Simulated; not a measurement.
# What PBE and r²SCAN cost for BaBr2

The system is a crystal of composition BaBr2. A run at the r²SCAN level (6 atoms, 6×6×2 k mesh) needed 9.9 s, on 2 threads of an Arm Neoverse V2.

Cell: 6 atoms, space group P6_3/mmc, edges of 4.676, 4.676 and 12.622 Å, angles of 90°, 90° and 120°, 39.84 Å³ per atom. Single points with forces, stress and bands on a path, run with an electronic-structure code. Settings: a 6×6×2 k mesh; no spin polarisation. Each one ran with 2 threads of an Arm Neoverse V2.

| Method | Basis | Gap (eV) | Pressure (GPa) | Largest force (eV/Å) | Wall time |
| --- | --- | --- | --- | --- | --- |
| PBE | PAW, 420 eV | 3.51 | 0.9 | 0.043 | 4.5 s |
| r²SCAN | PAW, 500 eV | 3.92 | 0.6 | 0.011 | 9.9 s |

No ratio is drawn from the two times, since the runs differ in settings.

Starting cell: 6 atoms, space group P6_3/mmc, edges of 4.617, 4.617 and 13.024 Å, angles of 90°, 90° and 120°, 40.08 Å³ per atom. Relaxation of cell and atoms, computed with an electronic-structure code. Settings: plane waves to 500 eV with PAW; a 6×6×2 k mesh; no spin polarisation. r²SCAN+rVV10 took 56 s on 2 threads of an Intel Xeon 6975P-C (Granite Rapids). Result: relaxed volume 39.82 Å³/atom, gap 3.84 eV.

The r²SCAN run was launched with `dft run input.yaml --threads 2 --pin off --max-ram 3686MiB --backend cpu --events-out ev --progress --plain --runs-dir out`.

Times are wall-clock times, each measured once on a shared host, where other jobs can slow it. The program was a development build of December 2026, and later builds may differ in speed. Gaps are read on the k mesh, which can miss the band edges. The results hold for the settings shown, and need not be converged.
